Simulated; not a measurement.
# CH4NSi at 6 levels of theory: results, times and hardware

CH4NSi has 7 atoms, and is taken here with a charge of +1 and with spin multiplicity 1. A run at the CCSD(T)/def2-TZVPP level (160 basis functions) needed 18 s, on 2 threads of an Arm Neoverse V1. Every run below took under a minute.

Neighbour distances include: Si–N 1.82 Å, Si–C 1.88 Å, C–N 1.28 Å, N–H 1.02 Å. No bond of normal length joins CH2NSi and H2, which come within 2.46 Å. Single points, run with an electronic-structure code. Settings: def2-TZVPP (160 functions). Each run used 2 threads of an Arm Neoverse V1.
- PBE-D4: 1.6 s; energy −384.17511 hartree
- r²SCAN-D4: 3.0 s; energy −384.35043 hartree
- B3LYP-D4: 2.4 s; energy −384.47045 hartree
- PBE0-D4: 2.0 s; energy −384.20315 hartree, HOMO–LUMO gap 6.07 eV
- ωB97M-V: 7.5 s; energy −384.38373 hartree
- CCSD(T) (7 frozen orbitals): 18 s; energy −383.79862 hartree, correlation energy −0.51130 hartree

At the same numerical settings on the same kind of machine, r²SCAN-D4 took about 1.9 times as long as PBE-D4, ωB97M-V about 4.8 times and CCSD(T) about 12 times.

The CCSD(T) run was launched with `dft run in.yaml --threads 2 --pin off --events-out ev --progress --plain --max-ram 4352MiB`.

Times are wall-clock times, each measured once on a shared host, where other jobs can slow it. The program was a development build of December 2026, and later builds may differ in speed. Unless noted, its times include a search for a lower state from other starts. The results hold for the settings shown, and need not be converged.
